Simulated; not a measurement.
# The cost of calculations on SnSi4N2H12

SnSi4N2H12 has 19 atoms, and is taken here as neutral and with spin multiplicity 1. A run at the CCSD(T)/def2-SVP level (186 basis functions) needed 84 s, on 4 threads of an Intel Xeon at 2.7 GHz, building on an earlier run. Every run below took under five minutes.

Neighbour distances: Sn–N 2.08 to 2.13 Å, Si–N 1.74 to 1.76 Å, Si–H 1.49 to 1.50 Å. Single points, computed with an electronic-structure code. Settings: no search from other starts; core potential. Hardware for each run: 4 threads of an Intel Xeon at 2.7 GHz.

| Method | Basis | Energy (hartree) | Correlation energy (hartree) | HOMO–LUMO gap (eV) | Dipole (D) | Wall time | Notes |
| --- | --- | --- | --- | --- | --- | --- | --- |
| PBE-D4 | def2-TZVP (332 functions) | −1488.44235 | – | 2.66 | – | 7.0 s | started from an earlier run |
| revPBE-D4 | def2-TZVP (332 functions) | −1488.99713 | – | 2.71 | – | 7.5 s | started from an earlier run |
| r²SCAN-D4 | def2-TZVP (332 functions) | −1489.09791 | – | 2.99 | 1.68 | 14 s | started from an earlier run; also forces |
| B3LYP-D4 | def2-TZVP (332 functions) | −1489.39197 | – | 4.07 | – | 12 s | started from an earlier run |
| LC-ωPBE | def2-TZVP (332 functions) | −1488.77123 | – | 8.98 | – | 9.0 s | started from an earlier run |
| PBE0-D4 | def2-TZVP (332 functions) | −1488.57692 | – | 4.50 | – | 13 s | started from an earlier run |
| PBE-QIDH | def2-SVPD (264 functions) | −1487.34907 | – | – | – | 41 s | 26 frozen orbitals; also forces |
| MP2 | def2-TZVP (332 functions) | −1486.37996 | −1.20887 | – | – | 18 s | 26 frozen orbitals; started from an earlier run |
| RPA@PBE | def2-TZVP (332 functions) | −1487.09188 | −2.04049 | – | – | 19 s | 26 frozen orbitals; started from an earlier run |
| CCSD(T) | def2-SVP (186 functions) | −1485.58517 | −0.97140 | – | – | 84 s | 26 frozen orbitals; started from an earlier run |

No ratio to PBE-D4/def2-TZVP is drawn for the higher levels, because of different settings or a start from an earlier run.

The CCSD(T)/def2-SVP run was launched with `dft run in.yaml --threads 4 --pin off --events-out ev --progress --plain --max-ram 4787MiB`.

Each time is the wall time of a single run on a host shared with other jobs, which makes it rough. The times of the program are those of a development build of December 2026. The results hold for the settings shown, and need not be converged.
